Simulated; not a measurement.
# What PBE and RPA@PBE cost for Pd4S3

Pd4S3 has 7 atoms, and is taken here as neutral and with spin multiplicity 1. A run at the RPA@PBE/def2-TZVP level (271 basis functions) finished in 11 s, on 4 threads of an Intel Xeon 6975P-C (Granite Rapids), building on an earlier run. Every run below took under a minute.

Neighbour distances: Pd–Pd 2.69 to 2.83 Å, Pd–S 2.21 to 2.98 Å, S–S 2.36 Å. Single points, run with an electronic-structure code. Settings: def2-TZVP (271 functions); no search from other starts; core potential; started from an earlier run. Hardware for each run: 4 threads of an Intel Xeon 6975P-C (Granite Rapids).

| Method | Energy (hartree) | Correlation energy (hartree) | HOMO–LUMO gap (eV) | Dipole (D) | Wall time | Notes |
| --- | --- | --- | --- | --- | --- | --- |
| LDA | −1701.58768 | – | 0.38 | – | 2.0 s |  |
| PBE-D4 | −1706.09458 | – | 0.39 | 1.58 | 3.9 s | also forces |
| r²SCAN-D4 | −1706.58234 | – | 0.46 | – | 8.0 s |  |
| HSE06-D4 | −1705.96247 | – | 1.13 | – | 8.0 s |  |
| PBE0-D4 | −1705.98516 | – | 1.87 | – | 10 s |  |
| r²SCAN0-D4 | −1706.30867 | – | 1.93 | – | 12 s |  |
| MP2 | −1703.52817 | −2.79999 | – | – | 48 s | 15 frozen orbitals |
| RPA@PBE | −1704.22728 | −3.67751 | – | – | 11 s | 15 frozen orbitals |

No ratio to PBE-D4 is drawn for the higher levels, since the runs differ in settings.

The RPA@PBE run was launched with `dft run in.yaml --threads 4 --pin off --events-out ev --progress --plain --max-ram 4787MiB`.

Each time is the wall time of a single run on a shared host, where other jobs can slow it. The times of the program are those of a development build of December 2026. The results hold for the settings shown, and need not be converged.
